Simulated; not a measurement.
# The cost of calculations on Al2N2

Al2N2 has 4 atoms, and is taken here as neutral and with spin multiplicity 1. A run at the CCSD(T)/def2-TZVPP level (146 basis functions) finished in 2.1 s, on 4 threads of an Intel Xeon Platinum 8581C (Emerald Rapids), building on an earlier run. Every run below took under ten seconds.

Neighbour distances: Al–N 2.00 Å, N–N 1.26 Å. Single points, run with an electronic-structure code. Settings: no search from other starts; started from an earlier run. Each run used 4 threads of an Intel Xeon Platinum 8581C (Emerald Rapids).

| Method | Basis | Energy (hartree) | Correlation energy (hartree) | HOMO–LUMO gap (eV) | Wall time | Notes |
| --- | --- | --- | --- | --- | --- | --- |
| LDA | def2-TZVP (136 functions) | −591.42534 | – | 1.72 | 0.35 s |  |
| PBE-D4 | def2-TZVP (136 functions) | −593.99999 | – | 1.87 | 0.45 s |  |
| r²SCAN-D4 | def2-TZVP (136 functions) | −594.26143 | – | 2.16 | 0.85 s |  |
| HF | def2-TZVP (136 functions) | −592.75431 | – | 9.40 | 0.40 s |  |
| PBE0-D4 | def2-TZVP (136 functions) | −594.03094 | – | 4.12 | 0.80 s | also forces |
| r²SCAN0-D4 | def2-TZVP (136 functions) | −594.23106 | – | 4.28 | 1.0 s |  |
| ωB97M-V | def2-TZVP (136 functions) | −594.33881 | – | 8.51 | 1.6 s |  |
| MP2 | def2-TZVP (136 functions) | −593.25528 | −0.50096 | – | 0.50 s | 12 frozen orbitals |
| RPA@PBE | def2-TZVP (136 functions) | −593.52351 | −0.81425 | – | 0.85 s | 12 frozen orbitals |
| CCSD(T) | def2-TZVPP (146 functions) | −593.30336 | −0.54880 | – | 2.1 s | 12 frozen orbitals |

No ratio to PBE-D4/def2-TZVP is drawn for the higher levels, because of different settings or a start from an earlier run.

The CCSD(T)/def2-TZVPP run was launched with `dft run in.yaml --threads 4 --pin off --events-out ev --progress --plain --max-ram 3916MiB`.

Times are wall-clock times, each measured once on a host shared with other jobs, which makes it rough. The times of the program are those of a development build of December 2026. Results belong to these settings; their convergence is not shown here.
